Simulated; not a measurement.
CH3FOS at 2 levels of theory: results, times and hardware

CH3FOS (SMILES COSF) has 7 atoms, and is taken here as neutral and with spin multiplicity 1. A run at the r²SCAN-D4/def2-SVP level (75 basis functions) finished in 1.4 s, on 1 thread of an Arm Neoverse V2. Every run below took under ten seconds.

Neighbour distances: S–F 1.67 Å, S–O 1.60 Å, C–O 1.42 Å, C–H 1.09 Å. Single points, computed with an electronic-structure code. Each run used 1 thread of an Arm Neoverse V2.

Method     Basis                    Energy (hartree)  Wall time  Notes
r²SCAN-D4  def2-SVP (75 functions)  −612.67797        1.4 s      no search from other starts
HF         STO-3G (27 functions)    −604.13886        0.12 s

No cost ratio is given, since the runs differ in settings.

The r²SCAN-D4/def2-SVP run was launched with:
    dft run input.yaml --threads 1 --pin off --max-ram 2610MiB --events-out events.jsonl --progress --plain --runs-dir runs

Each time is the wall time of a single run on a shared host, where other jobs can slow it. The times of the program are those of a development build of December 2026. Unless noted, its times include a search for a lower state from other starts. The results hold for the settings shown, and need not be converged.
